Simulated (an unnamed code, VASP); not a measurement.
# What HSE06 cost for LiBiCl6

The system is a crystal of composition LiBiCl6. A run at the HSE06 level (8 atoms, 3×3×3 k mesh) took 75 s in the unnamed code, on 2 threads of an Arm Neoverse V2.

Cell: 8 atoms, space group R-3, edges of 6.350, 6.350 and 6.791 Å, angles of 117.9°, 90° and 120°, 24.95 Å³ per atom. Single point with forces, stress, DOS, Bader charges, populations and fields on a grid, run with the unnamed code. Settings: plane waves to 420 eV with PAW; a 3×3×3 k mesh; no spin polarisation. HSE06 took 75 s on 2 threads of an Arm Neoverse V2. Result: gap 3.29 eV, pressure 9.8 GPa, largest force 2.469 eV/Å.

The forces show that the atoms are well away from equilibrium.

The cell is the same as above. Single point with forces, stress and fields on a grid, run with VASP 6.6.1. Settings: plane waves to 750 eV with PAW (Bi_d, Cl, Li_sv); a 4×4×4 k mesh; no spin polarisation. PBE result: gap 2.04 eV, pressure 11.5 GPa, largest force 2.876 eV/Å.

The forces show that the atoms are well away from equilibrium.

The HSE06 run was launched with `dft run input.yaml --threads 2 --pin off --max-ram 5120MiB --backend cpu --events-out ev --progress --plain --runs-dir out`.

Each time is the wall time of a single run on a host shared with other jobs, which makes it rough. The unnamed code was a development build of December 2026, and later builds may differ in speed. Gaps are read on the k mesh, which can miss the band edges. Results belong to these settings; their convergence is not shown here.
